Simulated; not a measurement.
# How long does HSE06 take for TiCd31S32?

The system is a supercell of composition TiCd31S32. A run at the HSE06 level (64 atoms, 1×1×1 shifted k mesh) needed 2.4 min, on one NVIDIA GB300 GPU and 8 threads of an Arm Neoverse V2. Every run below took under five minutes.

Cell: 64 atoms, edges of 11.649 Å, angles of 90°, 24.70 Å³ per atom. Single point with forces, populations and analysis of states, computed with an electronic-structure code. Settings: plane waves to 420 eV with PAW; a 1×1×1 shifted k mesh; no spin polarisation; symmetry off. HSE06 took 2.4 min on one NVIDIA GB300 GPU and 8 threads of an Arm Neoverse V2. Result: gap 0.17 eV, largest force 1.049 eV/Å.

The forces show that the atoms are well away from equilibrium.

Starting cell: 64 atoms, edges of 11.649 Å, angles of 90°, 24.70 Å³ per atom. Its atoms' positions may differ from those above. Relaxation of the atoms, computed with an electronic-structure code. Further output: populations. Settings: plane waves to 420 eV with PAW; a 1×1×1 shifted k mesh; spin-polarised; symmetry off. PBEsol took 21 s on one NVIDIA GB300 GPU and 8 threads of an Arm Neoverse V2. Result: gap 0.02 eV, net moment 1.97 μB.

The HSE06 run was launched with `dft run in.yaml --threads 8 --pin off --max-ram 118750MiB --runs-dir r --events-out ev --progress --plain --backend cuda --devices 0,`.

Each time is the wall time of a single run on a host shared with other jobs, which makes it rough. Other jobs may have used the GPU too. The times of the program are those of a development build of December 2026. With spin, its times can include a search for a lower state. Gaps lie between the cell's highest filled and lowest empty level on the k mesh. The results hold for the settings shown, and need not be converged.
